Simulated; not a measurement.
# C8H21N3Si: results and run times by method

C8H21N3Si has 33 atoms, and is taken here with a charge of −1 and with spin multiplicity 2. A run at the PBE0-D4/def2-SVP level (277 basis functions) finished in 99 s, on 4 threads of an Arm Neoverse V1. Every run below took under five minutes.

Neighbour distances include: Si–N 1.75 Å, Si–C 1.88 Å, C–N 1.45 Å, C–C 1.35 Å. Single points, computed with an electronic-structure code. Settings: def2-SVP (277 functions); unrestricted; no search from other starts. Each one ran with 4 threads of an Arm Neoverse V1.
- PBE-D4 (started from an earlier run): 16 s; energy −770.00254 hartree
- PBE0-D4: 99 s; energy −770.09763 hartree
- r²SCANh-D4 (started from an earlier run): 65 s; energy −770.43261 hartree

No ratio to PBE-D4 is drawn for PBE0-D4 or r²SCANh-D4, because of different settings or a start from an earlier run. The highest filled level lies above zero in at least one run, where the extra charge is then held only by the finite basis.

The PBE0-D4 run was launched with `dft run in.yaml --threads 4 --pin off --events-out ev --progress --plain --max-ram 6963MiB`.

Times are wall-clock times, each measured once on a shared host, where other jobs can slow it. The times of the program are those of a development build of December 2026. The results hold for the settings shown, and need not be converged.
